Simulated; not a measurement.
Timings for C32H12F4FeN8: PBE, PBE0 and more

C32H12F4FeN8 has 57 atoms, and is taken here with a charge of +1 and with spin multiplicity 4, which need not be its ground state. A run at the PBE0-D4/def2-SVP level (707 basis functions) needed 34 s, on one NVIDIA H100 GPU and 4 threads of an AMD EPYC 7R13 (Zen 3).

Neighbour distances include: Fe–N 1.93 Å, C–F 1.34 to 1.35 Å, C–N 1.32 to 1.39 Å, C–C 1.40 to 1.46 Å. Single points, computed with an electronic-structure code. Settings: def2-SVP (707 functions); unrestricted; no search from other starts; density fitting. Hardware for each run: one NVIDIA H100 GPU and 4 threads of an AMD EPYC 7R13 (Zen 3).

Method     Energy (hartree)  Wall time  Notes
PBE-D4     −3323.62987       18 s       started from an earlier run
r²SCAN-D4  −3325.01017       63 s       started from an earlier run
PBE0-D4    −3323.64992       34 s

No ratio to PBE-D4 is drawn for r²SCAN-D4 or PBE0-D4, because of different settings or a start from an earlier run.

The PBE0-D4 run was launched with:
    dft run in.yaml --threads 4 --pin off --events-out ev --progress --plain --max-ram 66560MiB --backend cuda --devices 0, --max-vram 37GiB

Each time is the wall time of a single run on a host shared with other jobs, which makes it rough. Other jobs may have used the GPU too. The times of the program are those of a development build of December 2026. Results belong to these settings; their convergence is not shown here.
